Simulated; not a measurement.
# The cost of calculations on C2H6GaNO3

C2H6GaNO3 (SMILES [OH][Ga-]1([OH])[NH+]=CC[O]1) has 13 atoms, and is taken here as neutral and with spin multiplicity 1. A run at the CCSD(T)/def2-SVP level (146 basis functions) took 29 s, on 2 threads of an Intel Xeon 6975P-C (Granite Rapids). Every run below took under a minute.

Neighbour distances include: Ga–O 1.79 to 1.86 Å, Ga–N 2.07 Å, C–O 1.36 Å, C–N 1.27 Å. Single points, computed with an electronic-structure code. Hardware for each run: 2 threads of an Intel Xeon 6975P-C (Granite Rapids).

| Method | Basis | Energy (hartree) | Correlation energy (hartree) | Wall time | Notes |
| --- | --- | --- | --- | --- | --- |
| MP2 | def2-TZVPP (318 functions) | −2283.24286 | −1.47187 | 11 s | 15 frozen orbitals |
| CCSD(T) | def2-SVP (146 functions) | −2282.34665 | −1.26364 | 29 s | 15 frozen orbitals |

No ratio is drawn from the two times, since the runs differ in settings.

Another geometry was used too. Neighbour distances include: Ga–O 1.74 to 1.85 Å, Ga–N 2.11 Å, C–O 1.37 Å, C–N 1.26 Å. Single point, run with an electronic-structure code. Settings: def2-SVP (146 functions); no search from other starts. r²SCAN-D4 took 1.8 s on 2 threads of an Intel Xeon 6975P-C (Granite Rapids). Result: energy −2284.47230 hartree, HOMO–LUMO gap 3.70 eV.

The CCSD(T)/def2-SVP run was launched with `dft run input.yaml --threads 2 --pin off --max-ram 6090MiB --events-out events.jsonl --progress --plain --runs-dir runs`.

Times are wall-clock times, each measured once on a host shared with other jobs, which makes it rough. The times of the program are those of a development build of December 2026. Unless noted, its times include a search for a lower state from other starts. The results hold for the settings shown, and need not be converged.
